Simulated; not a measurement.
# CHCuFSi: results and run times by method

CHCuFSi has 5 atoms, and is taken here with a charge of +1 and with spin multiplicity 1. A run at the r²SCAN-D4/def2-SVP level (82 basis functions) took 2.0 s, on 1 thread of an Arm Neoverse V2. Every run below took under ten seconds.

Neighbour distances: Cu–C 2.04 Å, Si–F 1.56 Å, Si–C 1.72 Å, C–H 1.09 Å. Single points, computed with an electronic-structure code. Each one ran with 1 thread of an Arm Neoverse V2.

| Method | Basis | Energy (hartree) | Wall time | Notes |
| --- | --- | --- | --- | --- |
| r²SCAN-D4 | def2-SVP (82 functions) | −2067.66228 | 2.0 s | no search from other starts |
| HF | STO-3G (38 functions) | −2041.61473 | 2.5 s |  |

No cost ratio is given, since the runs differ in settings.

The r²SCAN-D4/def2-SVP run was launched with `dft run input.yaml --threads 1 --pin off --max-ram 2610MiB --events-out events.jsonl --progress --plain --runs-dir runs`.

Times are wall-clock times, each measured once on a shared host, where other jobs can slow it. The times of the program are those of a development build of December 2026. Unless noted, its times include a search for a lower state from other starts. The results hold for the settings shown, and need not be converged.
